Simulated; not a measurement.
The cost of calculations on Pt2

Pt2 has 2 atoms, and is taken here with a charge of +1 and with spin multiplicity 2. A run at the B2PLYP/def2-TZVPP level (112 basis functions) took 99 s, on 2 threads of an AMD EPYC 7R13 (Zen 3). Every run below took under five minutes.

Neighbour distances: Pt–Pt 2.37 Å. Single points, run with an electronic-structure code. Settings: unrestricted; core potential. Each run used 2 threads of an AMD EPYC 7R13 (Zen 3).

Method     Basis                       Energy (hartree)  Wall time  Notes
LDA        def2-TZVPP (112 functions)  −237.95386        34 s
PBE-D4     def2-TZVPP (112 functions)  −238.40816        73 s
r²SCAN-D4  def2-TZVPP (112 functions)  −238.41188        3.3 min
B3LYP-D4   def2-TZVPP (112 functions)  −238.39695        85 s
PBE0-D4    def2-SVP (64 functions)     −238.27170        27 s
ωB97M-V    def2-TZVPP (112 functions)  −238.11621        4.0 min
B2PLYP     def2-TZVPP (112 functions)  −238.02271        99 s       no frozen orbitals

No ratio to PBE-D4/def2-TZVPP is drawn for the higher levels, because of different settings or searches for a lower state. ⟨S²⟩ of the unrestricted determinant reaches 1.77, against 0.75 for a pure spin state.

The B2PLYP/def2-TZVPP run was launched with:
    dft run input.yaml --threads 2 --pin off --max-ram 5120MiB --backend cpu --events-out ev --progress --plain --runs-dir out

Each time is the wall time of a single run on a host shared with other jobs, which makes it rough. The program was a development build of December 2026, and later builds may differ in speed. Unless noted, its times include a search for a lower state from other starts. The results hold for the settings shown, and need not be converged.
